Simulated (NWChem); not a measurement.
# Timings for C2H6P: TPSS, PBE0 and more

C2H6P (SMILES C[P-]C) has 9 atoms, and is taken here with a charge of −1 and with spin multiplicity 1. A run at the PBE0/def2-SVP level (76 basis functions) took 60 s in NWChem, on 1 thread of an AMD EPYC 7571.

Neighbour distances: C–P 1.86 Å, C–H 1.09 Å. Single points with forces, computed with NWChem 7.3.0.
- TPSS (6-31G*, 58 functions): 75 s on 1 thread of an AMD EPYC 7571; energy −421.15950 hartree, HOMO–LUMO gap 3.76 eV
- HF (def2-SVP, 76 functions): 18 s on 1 thread of an AMD EPYC 7571; energy −419.74044 hartree, HOMO–LUMO gap 9.55 eV
- B3LYP (6-31G*, 61 functions; Cartesian functions): 24 s on 1 thread of an Intel Xeon Platinum 8252C (Skylake/Cascade Lake); energy −421.14499 hartree, HOMO–LUMO gap 4.92 eV
- CAM-B3LYP (6-311G**, 98 functions): 2.9 min on 1 thread of an AMD EPYC 7571; energy −421.14382 hartree, HOMO–LUMO gap 6.46 eV
- PBE0 (def2-SVP, 76 functions): 60 s on 1 thread of an AMD EPYC 7571; energy −420.74251 hartree, HOMO–LUMO gap 4.34 eV

No ratio to TPSS/6-31G* is drawn for B3LYP/6-31G*, CAM-B3LYP/6-311G** or PBE0/def2-SVP, since the runs differ in hardware or settings. The highest filled level lies above zero in at least one run, where the extra charge is then held only by the finite basis.

The PBE0/def2-SVP run was launched with `nwchem c2h6p.nw > c2h6p.out`.

Times are wall-clock times, each measured once on a shared host, where other jobs can slow it. Results belong to these settings; their convergence is not shown here.
